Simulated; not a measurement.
# The cost of calculations on GaSi2H6O2Cl

GaSi2H6O2Cl has 12 atoms, and is taken here as neutral and with spin multiplicity 1. A run at the r²SCAN-D4/def2-SVP level (144 basis functions) needed 4.8 s, on 2 threads of an Intel Xeon Platinum 8259CL (Cascade Lake).

Neighbour distances include: Ga–Cl 2.29 Å, Ga–Si 2.79 Å, Ga–O 1.73 to 1.95 Å, Si–Cl 2.22 Å. Single points, run with an electronic-structure code. Hardware for each run: 2 threads of an Intel Xeon Platinum 8259CL (Cascade Lake).
- r²SCAN-D4 (def2-SVP, 144 functions; no search from other starts): 4.8 s; energy −3117.40551 hartree, HOMO–LUMO gap 5.76 eV
- HF (STO-3G, 61 functions): 1.2 s; energy −3077.97740 hartree

No ratio is drawn from the two times, since the runs differ in settings.

The r²SCAN-D4/def2-SVP run was launched with `dft run input.yaml --threads 2 --pin off --max-ram 6090MiB --events-out events.jsonl --progress --plain --runs-dir runs`.

Times are wall-clock times, each measured once on a host shared with other jobs, which makes it rough. The times of the program are those of a development build of December 2026. Unless noted, its times include a search for a lower state from other starts. The results hold for the settings shown, and need not be converged.
